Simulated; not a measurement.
Ti2Sn: results and run times by method

The system is a crystal of composition Ti2Sn. A relaxation of cell and atoms at the r²SCAN level (6 atoms, 4×4×4 k mesh) needed 81 s, on 1 thread of an Arm Neoverse V2.

Starting cell: 6 atoms, space group Pn-3m, edges of 4.845 Å, angles of 90°, 18.95 Å³ per atom. Relaxations of cell and atoms, run with an electronic-structure code. Settings: a 4×4×4 k mesh; no spin polarisation.

Method  Basis        Relaxed volume (Å³/atom)  Gap (eV)  Wall time  Hardware
PBE     PAW, 420 eV  33.52                     none      45 s       1 thread, Intel Xeon 6975P-C (Granite Rapids)
r²SCAN  PAW, 500 eV  32.84                     none      81 s       1 thread, Arm Neoverse V2

No ratio is drawn from the two times, since the runs differ in hardware and settings.

The r²SCAN run was launched with:
    dft run input.yaml --threads 1 --pin off --max-ram 3072MiB --backend cpu --events-out ev --progress --plain --runs-dir out

Times are wall-clock times, each measured once on a shared host, where other jobs can slow it. The times of the program are those of a development build of December 2026. The results hold for the settings shown, and need not be converged.
